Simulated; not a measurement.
The cost of calculations on CoNiGa2

The system is a crystal of composition CoNiGa2. A run at the r²SCAN level (4 atoms, 14×14×8 k mesh) needed 7.0 min, on 1 thread of an Arm Neoverse V1. Every run below took under ten minutes.

Cell: 4 atoms, space group P4/mmm, edges of 2.926, 2.926 and 5.724 Å, angles of 90°, 12.25 Å³ per atom. Single points with forces, stress, bands on a path, DOS, Bader charges and populations, computed with an electronic-structure code. Settings: a 14×14×8 k mesh; spin-polarised. Each one ran with 1 thread of an Arm Neoverse V1.

Method  Basis        Gap (eV)  Pressure (GPa)  Largest force (eV/Å)  Net moment (μB)  Wall time  Notes
LDA     PAW, 420 eV  none      −13.4           0.006                 0.62             3.2 min    also fields on a grid
PBE     PAW, 420 eV  none      0.0             0.000                 0.70             2.4 min    started from an earlier run; also fields on a grid
r²SCAN  PAW, 500 eV  none      −5.8            0.084                 0.92             7.0 min

No ratio to PBE is drawn for r²SCAN, since the runs differ in settings.

The r²SCAN run was launched with:
    dft run input.yaml --threads 1 --pin off --max-ram 2560MiB --backend cpu --events-out ev --progress --plain --runs-dir out

Each time is the wall time of a single run on a shared host, where other jobs can slow it. The times of the program are those of a development build of December 2026. With spin, its times can include a search for a lower state. Some runs may not have reached the lowest state. The results hold for the settings shown, and need not be converged.
